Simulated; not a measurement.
The cost of calculations on C3H3NO

C3H3NO (SMILES C#COC=N) has 8 atoms, and is taken here as neutral and with spin multiplicity 1. A run at the CCSD(T)/def2-TZVPP level (197 basis functions) took 83 s, on 2 threads of an Arm Neoverse V1.

Neighbour distances include: C–O 1.30 to 1.40 Å, C–N 1.24 Å, C–C 1.20 Å, N–H 1.02 Å. Single points, run with an electronic-structure code. Hardware for each run: 2 threads of an Arm Neoverse V1.

Method     Basis                       Energy (hartree)  Correlation energy (hartree)  HOMO–LUMO gap (eV)  Dipole (D)  Wall time  Notes
LDA        def2-TZVPP (197 functions)  −244.04614        –                             5.00                –           1.2 s
BLYP-D4    def2-TZVPP (197 functions)  −246.03928        –                             5.02                –           2.3 s
B97M-V     def2-TZVPP (197 functions)  −246.05502        –                             5.62                –           9.0 s
r²SCAN-D4  def2-TZVPP (197 functions)  −245.94974        –                             5.51                0.86        4.7 s      also forces
HSE06-D4   def2-TZVPP (197 functions)  −245.79087        –                             6.61                –           3.4 s
PBE0-D4    def2-TZVPP (197 functions)  −245.80349        –                             7.40                –           2.9 s
ωB97X-V    def2-TZVPP (197 functions)  −246.00349        –                             12.10               –           8.0 s
B2PLYP     def2-TZVPP (197 functions)  −245.89826        –                             –                   –           5.5 s      5 frozen orbitals
MP2        def2-QZVPP (375 functions)  −245.61199        −0.95008                      –                   –           20 s       5 frozen orbitals
RPA@PBE    def2-TZVPP (197 functions)  −245.97784        −1.38171                      –                   –           5.5 s      5 frozen orbitals
CCSD(T)    def2-TZVPP (197 functions)  −245.59700        −0.94576                      –                   –           83 s       5 frozen orbitals

With matching settings and hardware, B2PLYP/def2-TZVPP took about 4.4 times as long as LDA/def2-TZVPP, RPA@PBE/def2-TZVPP about 4.4 times and CCSD(T)/def2-TZVPP about 66 times. No ratio to LDA/def2-TZVPP is drawn for r²SCAN-D4/def2-TZVPP or MP2/def2-QZVPP, since the runs differ in settings.

The CCSD(T)/def2-TZVPP run was launched with:
    dft run in.yaml --threads 2 --pin off --events-out ev --progress --plain --max-ram 4352MiB

Times are wall-clock times, each measured once on a host shared with other jobs, which makes it rough. The program was a development build of December 2026, and later builds may differ in speed. Unless noted, its times include a search for a lower state from other starts. Results belong to these settings; their convergence is not shown here.
